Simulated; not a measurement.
The cost of calculations on Hg3S2

Hg3S2 has 5 atoms, and is taken here as neutral and with spin multiplicity 5, which need not be its ground state. A run at the CCSD(T)/def2-SVP level (132 basis functions) took 5.9 min, on 4 threads of an Arm Neoverse V2, building on an earlier run.

Neighbour distances: Hg–S 2.73 to 2.74 Å, S–S 2.62 Å. No bond of normal length joins Hg2S2 and Hg, which come within 3.99 Å. Single points, run with an electronic-structure code. Settings: unrestricted; no search from other starts; core potential; started from an earlier run. Hardware for each run: 4 threads of an Arm Neoverse V2.

Method     Basis                      Energy (hartree)  Correlation energy (hartree)  Wall time  Notes
LDA        def2-TZVP (203 functions)  −1253.45188       –                             2.3 s
PBE-D4     def2-TZVP (203 functions)  −1256.63238       –                             4.7 s
B97M-V     def2-TZVP (203 functions)  −1256.60337       –                             22 s
r²SCAN-D4  def2-TZVP (203 functions)  −1256.99586       –                             15 s
PBE0-D4    def2-TZVP (203 functions)  −1256.55514       –                             11 s
MP2        def2-TZVP (203 functions)  −1254.26170       −1.62318                      11 s       10 frozen orbitals
CCSD(T)    def2-SVP (132 functions)   −1253.65928       −1.30700                      5.9 min    10 frozen orbitals

No ratio to PBE-D4/def2-TZVP is drawn for the higher levels, because of different settings or a start from an earlier run. ⟨S²⟩ of the unrestricted determinant reaches 6.15, against 6.00 for a pure spin state.

The CCSD(T)/def2-SVP run was launched with:
    dft run in.yaml --threads 4 --pin off --events-out ev --progress --plain --max-ram 4787MiB

Times are wall-clock times, each measured once on a shared host, where other jobs can slow it. The program was a development build of December 2026, and later builds may differ in speed. The results hold for the settings shown, and need not be converged.
